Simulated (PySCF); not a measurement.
# B3H9S3: results and run times by method

B3H9S3 has 15 atoms, and is taken here as neutral and with spin multiplicity 1. An NMR calculation at the PBE0/pcSseg-1 level (168 basis functions) finished in 21 s in PySCF, on 1 thread of an Arm Neoverse V2. Every run below took under a minute.

Neighbour distances: B–S 1.93 to 1.95 Å, S–H 1.35 Å, B–H 1.21 Å. NMR calculations, run with PySCF 2.14.0 (with in-house routines). Settings: pcSseg-1 (168 functions); density fitting. Each one ran with 1 thread of an Arm Neoverse V2.

| Method | Mean H shielding (ppm) | HOMO–LUMO gap (eV) | Wall time | Notes |
| --- | --- | --- | --- | --- |
| KT2 | 28.36 | 5.37 | 20 s |  |
| PBE0 | 28.52 | 7.49 | 21 s | also field gradients and fields on a grid |

No cost ratio is given, since the runs differ in settings.

Times are wall-clock times, each measured once on a host shared with other jobs, which makes it rough. The results hold for the settings shown, and need not be converged.
